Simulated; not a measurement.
# The cost of calculations on C3Ge

C3Ge has 4 atoms, and is taken here with a charge of −1 and with spin multiplicity 2. A run at the PBE0-D4/def2-TZVPD level (165 basis functions) needed 3.1 s, on 4 threads of an Arm Neoverse V1, building on an earlier run. Every run below took under ten seconds.

Neighbour distances: Ge–C 1.96 Å, C–C 1.44 to 1.49 Å. Single points, run with an electronic-structure code. Settings: def2-TZVPD (165 functions); unrestricted; no search from other starts; started from an earlier run. Each run used 4 threads of an Arm Neoverse V1.

| Method | Energy (hartree) | Wall time |
| --- | --- | --- |
| PBE-D4 | −2190.75210 | 2.5 s |
| r²SCAN-D4 | −2191.12737 | 5.5 s |
| PBE0-D4 | −2190.80083 | 3.1 s |

No ratio to PBE-D4 is drawn for r²SCAN-D4 or PBE0-D4, because of a start from an earlier run. The highest filled level lies above zero in at least one run, where the extra charge is then held only by the finite basis.

The PBE0-D4 run was launched with `dft run in.yaml --threads 4 --pin off --events-out ev --progress --plain --max-ram 3916MiB`.

Times are wall-clock times, each measured once on a host shared with other jobs, which makes it rough. The times of the program are those of a development build of December 2026. The results hold for the settings shown, and need not be converged.
